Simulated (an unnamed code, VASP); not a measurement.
# What HSE06 cost for Zn16Se10S6

The system is an interface cell of composition Zn16Se10S6. A run at the HSE06 level (32 atoms, 4×3×1 k mesh) finished in 32 s in the unnamed code, on one NVIDIA GB200 GPU and 8 threads of an Arm Neoverse V2.

Cell: 32 atoms, edges of 3.983, 5.633 and 30.899 Å, angles of 90°. Single points with forces, populations and analysis of states, run with the unnamed code. Settings: a 4×3×1 k mesh; no spin polarisation. Each run used one NVIDIA GB200 GPU and 8 threads of an Arm Neoverse V2.

| Method | Basis | Gap (eV) | Largest force (eV/Å) | Wall time |
| --- | --- | --- | --- | --- |
| r²SCAN | PAW, 500 eV | 1.89 | 0.012 | 3.1 s |
| HSE06 | PAW, 420 eV | 2.47 | 0.027 | 32 s |

No ratio is drawn from the two times, since the runs differ in settings.

Another structure of this composition: 32 atoms, edges of 3.983, 3.983 and 43.167 Å, angles of 90°. Single point with forces and stress, computed with VASP 6.6.1. Settings: plane waves to 400 eV with PAW (S, Se, Zn); a 6×6×1 k mesh; no spin polarisation; PBEsol with 1 MPI rank on an Intel Xeon. Result: gap 1.36 eV, largest force 0.014 eV/Å.

The HSE06 run was launched with `dft run in.yaml --threads 8 --pin off --max-ram 118750MiB --runs-dir r --events-out ev --progress --plain --backend cuda --devices 0, --max-vram 170GiB`.

Times are wall-clock times, each measured once on a shared host, where other jobs can slow it. Other jobs may have used the GPU too. The unnamed code was a development build of December 2026, and later builds may differ in speed. Gaps lie between the cell's highest filled and lowest empty level on the k mesh. Results belong to these settings; their convergence is not shown here.
